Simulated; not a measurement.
# What LDA and CCSD(T) cost for C4H13ClMoO5

C4H13ClMoO5 (SMILES C[O][Mo]([OH])([Cl])([O]C)([O]C)[O]C) has 24 atoms, and is taken here as neutral and with spin multiplicity 1. A run at the CCSD(T)/def2-TZVPP level (559 basis functions) needed 89 s, on one NVIDIA H100 GPU and 11 threads of an AMD EPYC 7R13 (Zen 3). Every run below took under five minutes.

Neighbour distances include: Mo–Cl 2.46 Å, Mo–O 1.84 to 1.92 Å, C–O 1.39 to 1.40 Å, O–H 0.96 Å. Single points, run with an electronic-structure code. Settings: core potential. Each run used one NVIDIA H100 GPU and 11 threads of an AMD EPYC 7R13 (Zen 3).

| Method | Basis | Energy (hartree) | Correlation energy (hartree) | HOMO–LUMO gap (eV) | Dipole (D) | Wall time | Notes |
| --- | --- | --- | --- | --- | --- | --- | --- |
| LDA | def2-TZVPP (559 functions) | −1059.44777 | – | 3.05 | – | 2.5 s |  |
| revPBE-D4 | def2-TZVPP (559 functions) | −1065.06709 | – | 3.00 | – | 2.4 s |  |
| B97M-V | def2-TZVPP (559 functions) | −1064.97549 | – | 3.34 | – | 3.7 s |  |
| r²SCAN-D4 | def2-TZVPP (559 functions) | −1064.94357 | – | 3.29 | 1.76 | 3.4 s | also forces |
| HSE06-D4 | def2-TZVPP (559 functions) | −1064.39303 | – | 4.19 | – | 2.7 s |  |
| LC-ωPBE | def2-TZVPP (559 functions) | −1064.72051 | – | 9.77 | – | 2.9 s |  |
| PBE0-D4 | def2-TZVPP (559 functions) | −1064.42868 | – | 4.97 | – | 3.4 s |  |
| PBE-QIDH | def2-TZVPP (559 functions) | −1064.18977 | – | – | – | 4.1 s | 14 frozen orbitals |
| MP2 | def2-QZVPP (1054 functions) | −1063.65191 | −2.95290 | – | – | 6.5 s | 14 frozen orbitals |
| RPA@PBE | def2-TZVPP (559 functions) | −1064.66300 | −4.18930 | – | – | 6.0 s | 14 frozen orbitals |
| CCSD(T) | def2-TZVPP (559 functions) | −1063.52663 | −2.87124 | – | – | 89 s | 14 frozen orbitals |

No ratio to LDA/def2-TZVPP is drawn for the higher levels, because of different settings or a GPU on a shared host.

The CCSD(T)/def2-TZVPP run was launched with `dft run in.yaml --threads 11 --pin off --events-out ev --progress --plain --max-ram 174080MiB --backend cuda --devices 0, --max-vram 75GiB`.

Each time is the wall time of a single run on a shared host, where other jobs can slow it. The program was a development build of December 2026, and later builds may differ in speed. Unless noted, its times include a search for a lower state from other starts. The results hold for the settings shown, and need not be converged.
